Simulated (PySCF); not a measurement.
# What BP86 and PBE0 cost for ErN3H9

ErN3H9 has 13 atoms, and is taken here with a charge of +3 and with spin multiplicity 1. A run at the PBE0 level (120 basis functions) took 8.5 s in PySCF, on 2 threads of an Arm Neoverse V2, building on an earlier run. Every run below took under a minute.

Neighbour distances: Er–N 2.37 Å, N–H 1.04 Å. Single points with forces, computed with PySCF 2.14.0. Settings: Er lcecp-1-SVP with ECP57, N def2-SVP, H def2-SVP (120 functions); density fitting; 11 f electrons in the core, outside the multiplicity; started from an earlier run. Hardware for each run: 2 threads of an Arm Neoverse V2.
- BP86: 8.6 s; energy −206.81678 hartree, HOMO–LUMO gap 6.01 eV
- PBE0: 8.5 s; energy −206.56453 hartree, HOMO–LUMO gap 8.34 eV
- TPSSh: 15 s; energy −206.76857 hartree, HOMO–LUMO gap 7.17 eV
- ωB97X: 11 s; energy −206.73155 hartree, HOMO–LUMO gap 13.18 eV

No ratio to BP86 is drawn for PBE0, TPSSh or ωB97X, because of a start from an earlier run.

The PBE0 run was launched with `OMP_NUM_THREADS=2 python run.py`.

Times are wall-clock times, each measured once on a host shared with other jobs, which makes it rough. Results belong to these settings; their convergence is not shown here.
